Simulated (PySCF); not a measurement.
# C9H12O at 3 levels of theory: results, times and hardware

C9H12O (SMILES CCCOc1ccccc1) has 22 atoms, and is taken here as neutral and with spin multiplicity 1. An NMR calculation at the PBE0/pcSseg-1 level (230 basis functions) needed 44 s in PySCF, on 1 thread of an Arm Neoverse V1.

Neighbour distances: C–O 1.35 to 1.41 Å, C–C 1.39 to 1.52 Å, C–H 1.09 to 1.11 Å. NMR calculations, computed with PySCF 2.14.0 (with in-house routines). Settings: pcSseg-1 (230 functions); density fitting; continuum solvent, chloroform. Each run used 1 thread of an Arm Neoverse V1.

| Method | Mean C shielding (ppm) | Mean H shielding (ppm) | HOMO–LUMO gap (eV) | Wall time |
| --- | --- | --- | --- | --- |
| PBE0 | 84.4 | 27.07 | 6.22 | 44 s |
| WP04 | 71.6 | 27.52 | 5.31 | 45 s |
| ωB97X-D | 83.7 | 27.18 | 9.70 | 58 s |

Times are wall-clock times, each measured once on a shared host, where other jobs can slow it. Results belong to these settings; their convergence is not shown here.
